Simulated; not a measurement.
How long does r²SCAN take for ZnIn3?

The system is a crystal of composition ZnIn3. A relaxation of cell and atoms at the r²SCAN level (8 atoms, 6×6×6 k mesh) finished in 3.1 min, on 1 thread of an Arm Neoverse V1.

Starting cell: 8 atoms, space group Pm-3n, edges of 5.863 Å, angles of 90°, 25.19 Å³ per atom. Relaxations of cell and atoms, computed with an electronic-structure code. Settings: a 6×6×6 k mesh; no spin polarisation.

Method  Basis        Relaxed volume (Å³/atom)  Gap (eV)  Wall time  Hardware                                       Notes
PBE     PAW, 420 eV  25.50                     none      29 s       1 thread, Intel Xeon 6975P-C (Granite Rapids)
r²SCAN  PAW, 500 eV  24.10                     none      3.1 min    1 thread, Arm Neoverse V1                      also fields on a grid

No ratio is drawn from the two times, since the runs differ in hardware and settings.

The r²SCAN run was launched with:
    dft run input.yaml --threads 1 --pin off --max-ram 3072MiB --backend cpu --events-out ev --progress --plain --runs-dir out

Each time is the wall time of a single run on a host shared with other jobs, which makes it rough. The times of the program are those of a development build of December 2026. The results hold for the settings shown, and need not be converged.
